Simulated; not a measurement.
# How long does PBE0 take for C4H8AlCl?

C4H8AlCl (SMILES [Cl][Al]1[CH2]CC[CH2]1) has 14 atoms, and is taken here as neutral and with spin multiplicity 3, which need not be its ground state. A run at the PBE0/def2-SVPD level (195 basis functions) took 11 s, on 4 threads of an Arm Neoverse V2. Every run below took under a minute.

Neighbour distances: Al–Cl 2.12 Å, Al–C 1.97 Å, C–C 1.55 Å, C–H 1.11 Å. Single point, run with an electronic-structure code. Settings: def2-SVPD (195 functions); unrestricted. PBE0 took 11 s on 4 threads of an Arm Neoverse V2. Result: energy −859.00307 hartree.

Another geometry was used too. Neighbour distances: Al–Cl 2.03 Å, Al–C 2.00 Å, C–C 1.54 Å, C–H 1.09 to 1.10 Å. Single point, computed with an electronic-structure code. Settings: def2-SVP (132 functions); unrestricted; no search from other starts. r²SCAN-D4 took 3.6 s on 4 threads of an Arm Neoverse V2. Result: energy −859.29265 hartree.

The PBE0/def2-SVPD run was launched with `dft run input.yaml --threads 4 --pin off --max-ram 7830MiB --events-out events.jsonl --progress --plain --runs-dir runs`.

Each time is the wall time of a single run on a host shared with other jobs, which makes it rough. The program was a development build of December 2026, and later builds may differ in speed. Unless noted, its times include a search for a lower state from other starts. The results hold for the settings shown, and need not be converged.
